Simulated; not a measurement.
# How long does PBE0 take for C6H5Cl3Ge?

C6H5Cl3Ge has 15 atoms, and is taken here as neutral and with spin multiplicity 3, which need not be its ground state. A run at the PBE0-D4/def2-TZVP level (375 basis functions) finished in 25 s, on 4 threads of an Intel Xeon 6975P-C (Granite Rapids). Every run below took under a minute.

Neighbour distances: Ge–Cl 2.15 Å, Ge–C 1.92 Å, C–C 1.40 Å, C–H 1.09 Å. Single points, computed with an electronic-structure code. Settings: unrestricted. Hardware for each run: 4 threads of an Intel Xeon 6975P-C (Granite Rapids).

| Method | Basis | Energy (hartree) | Wall time | Notes |
| --- | --- | --- | --- | --- |
| PBE-D4 | def2-TZVP (375 functions) | −3688.21237 | 11 s | no search from other starts; started from an earlier run |
| r²SCAN-D4 | def2-TZVP (375 functions) | −3689.15147 | 16 s | no search from other starts; started from an earlier run |
| PBE0-D4 | def2-TZVP (375 functions) | −3688.39806 | 25 s | no search from other starts |
| ωB97M-V | def2-SVP (195 functions) | −3688.11174 | 52 s |  |

No ratio to PBE-D4/def2-TZVP is drawn for r²SCAN-D4/def2-TZVP, PBE0-D4/def2-TZVP or ωB97M-V/def2-SVP, because of different settings or a start from an earlier run.

The PBE0-D4/def2-TZVP run was launched with `dft run in.yaml --threads 4 --pin off --events-out ev --progress --plain --max-ram 6963MiB`.

Each time is the wall time of a single run on a host shared with other jobs, which makes it rough. The times of the program are those of a development build of December 2026. Unless noted, its times include a search for a lower state from other starts. The results hold for the settings shown, and need not be converged.
